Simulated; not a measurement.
# C6H5N3O2W: results and run times by method

C6H5N3O2W has 17 atoms, and is taken here with a charge of +1 and with spin multiplicity 2. A run at the PBE0-D4/def2-TZVP level (411 basis functions) took 8.0 s, on one NVIDIA H100 GPU and 2 threads of an AMD EPYC 7R13 (Zen 3). Every run below took under ten seconds.

Neighbour distances include: W–N 1.84 Å, W–C 2.09 to 2.43 Å, N–O 1.17 Å, C–N 1.17 Å. Single points, computed with an electronic-structure code. Settings: def2-TZVP (411 functions); unrestricted; no search from other starts; density fitting; core potential. Hardware for each run: one NVIDIA H100 GPU and 2 threads of an AMD EPYC 7R13 (Zen 3).
- LDA (started from an earlier run): 3.1 s; energy −608.81022 hartree
- PBE-D4 (started from an earlier run): 4.9 s; energy −612.83346 hartree
- r²SCAN-D4 (started from an earlier run): 8.5 s; energy −613.12735 hartree
- LC-ωPBE (started from an earlier run): 5.5 s; energy −612.94145 hartree
- PBE0-D4: 8.0 s; energy −612.73309 hartree
- r²SCANh-D4 (started from an earlier run): 6.0 s; energy −613.05080 hartree

No ratio to PBE-D4 is drawn for the higher levels, because of different settings or a start from an earlier run. ⟨S²⟩ of the unrestricted determinant reaches 1.03, against 0.75 for a pure spin state.

The PBE0-D4 run was launched with `dft run in.yaml --threads 2 --pin off --events-out ev --progress --plain --max-ram 22528MiB --backend cuda --devices 0, --max-vram 18GiB`.

Each time is the wall time of a single run on a shared host, where other jobs can slow it. Other jobs may have used the GPU too. The times of the program are those of a development build of December 2026. The results hold for the settings shown, and need not be converged.
